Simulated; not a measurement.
# C6H9F3O2: results and run times by method

C6H9F3O2 has 20 atoms, and is taken here as neutral and with spin multiplicity 1. A run at the CCSD(T)/def2-TZVPP level needed 42 s, on one NVIDIA H100 GPU and 4 threads of an AMD EPYC 7R13 (Zen 3). Every run below took under a minute.

Neighbour distances: C–F 1.32 to 1.34 Å, C–O 1.19 to 1.46 Å, C–C 1.52 to 1.55 Å, C–H 1.10 Å. Single points, run with an electronic-structure code. Settings: def2-TZVPP. Hardware for each run: one NVIDIA H100 GPU and 4 threads of an AMD EPYC 7R13 (Zen 3).

| Method | Energy (hartree) | Dipole (D) | Wall time | Notes |
| --- | --- | --- | --- | --- |
| PBE-D4 | −683.59874 | 3.90 | 2.2 s | also forces |
| r²SCAN-D4 | −684.00448 | 4.03 | 2.4 s | also forces |
| B3LYP-D4 | −684.35646 | 4.04 | 3.4 s | also forces |
| PBE0-D4 | −683.61832 | 4.04 | 3.8 s | also forces |
| ωB97M-V | −684.11507 | 4.01 | 5.8 s | also forces |
| PBE-QIDH | −683.51307 | – | 4.7 s |  |
| MP2 | −682.98711 | – | 1.9 s |  |
| CCSD(T) | −683.11712 | – | 42 s |  |

No ratio to PBE-D4 is drawn for the higher levels, because of different settings or a GPU on a shared host.

Times are wall-clock times, each measured once on a shared host, where other jobs can slow it. Other jobs may have used the GPU too. The times of the program are those of a development build of December 2026. Unless noted, its times include a search for a lower state from other starts. The results hold for the settings shown, and need not be converged.
